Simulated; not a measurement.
# C6H8B2 at 3 levels of theory: results, times and hardware

C6H8B2 (SMILES BC1=CC(C=C)=CB1) has 16 atoms, and is taken here as neutral and with spin multiplicity 1. A run at the CCSD(T)/def2-SVP level (152 basis functions) took 93 s, on 2 threads of an Intel Xeon at 2.5 GHz (Skylake/Cascade Lake).

Neighbour distances: C–C 1.36 to 1.51 Å, B–C 1.54 to 1.60 Å, C–H 1.10 Å, B–H 1.21 to 1.22 Å. Single points, run with an electronic-structure code. Each one ran with 2 threads of an Intel Xeon at 2.5 GHz (Skylake/Cascade Lake).
- MP2 (def2-TZVPP, 360 functions; 8 frozen orbitals): 48 s; energy −282.37986 hartree, correlation energy −1.13018 hartree
- CCSD(T) (def2-SVP, 152 functions; 8 frozen orbitals): 93 s; energy −281.99484 hartree, correlation energy −1.04842 hartree

No cost ratio is given, since the runs differ in settings.

Another geometry was used too. Neighbour distances: C–C 1.33 to 1.49 Å, B–C 1.54 to 1.59 Å, C–H 1.08 Å, B–H 1.17 Å. Single point, run with an electronic-structure code. Settings: def2-SVP (152 functions); no search from other starts. r²SCAN-D4 took 7.2 s on 2 threads of an Intel Xeon at 2.5 GHz (Skylake/Cascade Lake). Result: energy −282.66512 hartree, HOMO–LUMO gap 1.90 eV.

The CCSD(T)/def2-SVP run was launched with `dft run input.yaml --threads 2 --pin off --max-ram 5220MiB --events-out events.jsonl --progress --plain --runs-dir runs`.

Each time is the wall time of a single run on a shared host, where other jobs can slow it. The times of the program are those of a development build of December 2026. Unless noted, its times include a search for a lower state from other starts. Results belong to these settings; their convergence is not shown here.
